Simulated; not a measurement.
# AgTlTe: results and run times by method

The system is a crystal of composition AgTlTe. A relaxation of cell and atoms at the r²SCAN+rVV10 level (6 atoms, 6×6×6 k mesh) took 4.6 min, on 2 threads of an Arm Neoverse V2.

Starting cell: 6 atoms, space group R-3m, edges of 9.149 Å, angles of 30°, 28.22 Å³ per atom. Relaxation of cell and atoms, computed with an electronic-structure code. Settings: plane waves to 500 eV with PAW; a 6×6×6 k mesh; no spin polarisation. r²SCAN+rVV10 took 4.6 min on 2 threads of an Arm Neoverse V2. Result: relaxed volume 29.42 Å³/atom, gap 0.57 eV.

Starting cell: 6 atoms, space group R-3m, edges of 8.642 Å, angles of 33.1°, 28.52 Å³ per atom. Relaxation of cell and atoms, computed with an electronic-structure code. Settings: plane waves to 420 eV with PAW; a 6×6×6 k mesh; no spin polarisation. PBEsol took 2.1 min on 2 threads of an Arm Neoverse V2. Result: relaxed volume 28.22 Å³/atom, gap 0.09 eV.

The r²SCAN+rVV10 run was launched with `dft run input.yaml --threads 2 --pin off --max-ram 2211MiB --backend cpu --events-out ev --progress --plain --runs-dir out`.

Each time is the wall time of a single run on a host shared with other jobs, which makes it rough. The program was a development build of December 2026, and later builds may differ in speed. Gaps are read on the k mesh, which can miss the band edges. The results hold for the settings shown, and need not be converged.
